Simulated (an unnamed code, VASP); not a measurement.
# What r²SCAN cost for LuAsBr6

The system is a periodic cell of composition LuAsBr6. A relaxation of cell and atoms at the r²SCAN+rVV10 level (8 atoms, 4×4×2 k mesh) needed 5.9 min in the unnamed code, on 4 threads of an Arm Neoverse V1.

Starting cell: 8 atoms, edges of 5.466, 5.466 and 10.581 Å, angles of 89.9°, 89.9° and 88.2°, 39.49 Å³ per atom. Relaxation of cell and atoms, run with the unnamed code. Settings: plane waves to 500 eV with PAW; a 4×4×2 k mesh; no spin polarisation. r²SCAN+rVV10 took 5.9 min on 4 threads of an Arm Neoverse V1. Result: relaxed volume 40.83 Å³/atom, gap 2.19 eV.

The cell is the same as at the start above. Single point with forces and stress, computed with VASP 6.6.1. Settings: plane waves to 600 eV with PAW (As, Br, Lu); a 4×4×2 k mesh; no spin polarisation; PBEsol with 1 MPI rank on an AMD EPYC (Zen 5). Result: gap 1.68 eV, pressure 0.1 GPa, largest force 0.057 eV/Å.

The r²SCAN+rVV10 run was launched with `dft run input.yaml --threads 4 --pin off --max-ram 4608MiB --backend cpu --events-out ev --progress --plain --runs-dir out`.

Times are wall-clock times, each measured once on a shared host, where other jobs can slow it. The unnamed code was a development build of December 2026, and later builds may differ in speed. Gaps are read on the k mesh, which can miss the band edges. Results belong to these settings; their convergence is not shown here.
